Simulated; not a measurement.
# What HF and r²SCAN cost for CH2GaOS

CH2GaOS (SMILES C=[S+][O][Ga]) has 6 atoms, and is taken here with a charge of +1 and with spin multiplicity 1. A run at the r²SCAN-D4/def2-SVP level (88 basis functions) took 0.95 s, on 2 threads of an Intel Xeon Platinum 8488C (Sapphire Rapids).

Neighbour distances: Ga–O 2.00 Å, S–O 1.54 Å, C–S 1.61 Å, C–H 1.08 Å. Single points, computed with an electronic-structure code. Each one ran with 2 threads of an Intel Xeon Platinum 8488C (Sapphire Rapids).
- r²SCAN-D4 (def2-SVP, 88 functions; no search from other starts): 0.95 s; energy −2436.74841 hartree, HOMO–LUMO gap 3.87 eV
- HF (STO-3G, 39 functions): 0.66 s; energy −2406.14942 hartree

No cost ratio is given, since the runs differ in settings.

The r²SCAN-D4/def2-SVP run was launched with `dft run input.yaml --threads 2 --pin off --max-ram 4350MiB --events-out events.jsonl --progress --plain --runs-dir runs`.

Times are wall-clock times, each measured once on a shared host, where other jobs can slow it. The program was a development build of December 2026, and later builds may differ in speed. Unless noted, its times include a search for a lower state from other starts. The results hold for the settings shown, and need not be converged.
